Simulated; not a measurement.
# How long does PBE0 take for AlN2H3?

AlN2H3 (SMILES N#[N+][AlH3-]) has 6 atoms, and is taken here as neutral and with spin multiplicity 3, which need not be its ground state. A run at the PBE0/def2-TZVPD level (144 basis functions) finished in 19 s, on 2 threads of an Arm Neoverse V2. Every run below took under a minute.

Neighbour distances: Al–N 2.14 Å, N–N 1.09 Å, Al–H 1.59 Å. Single point, run with an electronic-structure code. Settings: def2-TZVPD (144 functions); unrestricted. PBE0 took 19 s on 2 threads of an Arm Neoverse V2. Result: energy −353.32150 hartree.

Another geometry was used too. Neighbour distances: Al–N 1.93 Å, N–N 1.10 Å, Al–H 1.56 Å. Single point, computed with an electronic-structure code. Settings: def2-SVP (61 functions); unrestricted; no search from other starts. r²SCAN-D4 took 2.1 s on 2 threads of an Arm Neoverse V2. Result: energy −353.27190 hartree.

The PBE0/def2-TZVPD run was launched with `dft run input.yaml --threads 2 --pin off --max-ram 4350MiB --events-out events.jsonl --progress --plain --runs-dir runs`.

Times are wall-clock times, each measured once on a host shared with other jobs, which makes it rough. The program was a development build of December 2026, and later builds may differ in speed. Unless noted, its times include a search for a lower state from other starts. The results hold for the settings shown, and need not be converged.
